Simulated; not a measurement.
The cost of calculations on GaGeSiH6

GaGeSiH6 (SMILES [GaH2][SiH+][GeH3]) has 9 atoms, and is taken here with a charge of +1 and with spin multiplicity 1. A run at the r²SCAN-D4/def2-SVP level (112 basis functions) took 1.7 s, on 1 thread of an Intel Xeon 6975P-C (Granite Rapids). Every run below took under ten seconds.

Neighbour distances include: Ge–Si 2.42 Å, Ga–Si 2.61 Å, Ge–H 1.49 Å, Ga–H 1.59 Å. Single points, run with an electronic-structure code. Hardware for each run: 1 thread of an Intel Xeon 6975P-C (Granite Rapids).

Method     Basis                     Energy (hartree)  HOMO–LUMO gap (eV)  Wall time  Notes
r²SCAN-D4  def2-SVP (112 functions)  −4293.97683       2.67                1.7 s      no search from other starts
HF         STO-3G (51 functions)     −4241.53744       –                   1.2 s

No ratio is drawn from the two times, since the runs differ in settings.

The r²SCAN-D4/def2-SVP run was launched with:
    dft run input.yaml --threads 1 --pin off --max-ram 2610MiB --events-out events.jsonl --progress --plain --runs-dir runs

Each time is the wall time of a single run on a host shared with other jobs, which makes it rough. The times of the program are those of a development build of December 2026. Unless noted, its times include a search for a lower state from other starts. The results hold for the settings shown, and need not be converged.
